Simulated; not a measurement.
# MoAl31P32: results and run times by method

The system is a supercell of composition MoAl31P32 with a charge of −1 per cell. A run at the HSE06 level (64 atoms, 1×1×1 shifted k mesh) needed 3.1 min, on 7 threads of an Arm Neoverse V2. Every run below took under five minutes.

Starting cell: 64 atoms, edges of 10.940 Å, angles of 90°, 20.46 Å³ per atom. Relaxation of the atoms, run with an electronic-structure code. Further output: populations. Settings: plane waves to 420 eV with PAW; a 1×1×1 shifted k mesh; no spin polarisation; symmetry off. PBEsol took 29 s on 7 threads of an Arm Neoverse V2. Result: gap 0.42 eV.

Cell: 64 atoms, edges of 10.940 Å, angles of 90°, 20.46 Å³ per atom. Its atoms' positions may differ from those above. Single point with forces, populations and analysis of states, run with an electronic-structure code. Settings: plane waves to 420 eV with PAW; a 1×1×1 shifted k mesh; no spin polarisation; symmetry off. HSE06 took 3.1 min on 7 threads of an Arm Neoverse V2. Result: gap 1.17 eV, largest force 0.448 eV/Å.

The HSE06 run was launched with `dft run in.yaml --threads 7 --pin off --max-ram 13300MiB --runs-dir r --events-out ev --progress --plain`.

Each time is the wall time of a single run on a host shared with other jobs, which makes it rough. The times of the program are those of a development build of December 2026. Gaps lie between the cell's highest filled and lowest empty level on the k mesh. The results hold for the settings shown, and need not be converged.
